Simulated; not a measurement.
# The cost of calculations on C4H4BrF3

C4H4BrF3 (SMILES C=C(Br)CC(F)(F)F) has 12 atoms, and is taken here as neutral and with spin multiplicity 1. A run at the CCSD(T)/def2-SVP level (150 basis functions) took 66 s, on 4 threads of an Arm Neoverse V1. Every run below took under five minutes.

Neighbour distances: C–Br 1.92 Å, C–F 1.34 Å, C–C 1.33 to 1.52 Å, C–H 1.09 to 1.10 Å. Single points, computed with an electronic-structure code. Each run used 4 threads of an Arm Neoverse V1.

| Method | Basis | Energy (hartree) | Correlation energy (hartree) | Wall time | Notes |
| --- | --- | --- | --- | --- | --- |
| MP2 | def2-TZVPP (321 functions) | −3026.38191 | −1.66570 | 13 s | 16 frozen orbitals |
| CCSD(T) | def2-SVP (150 functions) | −3025.24237 | −1.38807 | 66 s | 16 frozen orbitals |

No ratio is drawn from the two times, since the runs differ in settings.

Another geometry was used too. Neighbour distances: C–Br 1.92 Å, C–F 1.34 Å, C–C 1.32 to 1.52 Å, C–H 1.08 to 1.10 Å. Single point, run with an electronic-structure code. Settings: def2-SVP (150 functions); no search from other starts. r²SCAN-D4 took 2.3 s on 4 threads of an Arm Neoverse V1. Result: energy −3027.63322 hartree.

The CCSD(T)/def2-SVP run was launched with `dft run input.yaml --threads 4 --pin off --max-ram 7830MiB --events-out events.jsonl --progress --plain --runs-dir runs`.

Times are wall-clock times, each measured once on a shared host, where other jobs can slow it. The times of the program are those of a development build of December 2026. Unless noted, its times include a search for a lower state from other starts. The results hold for the settings shown, and need not be converged.
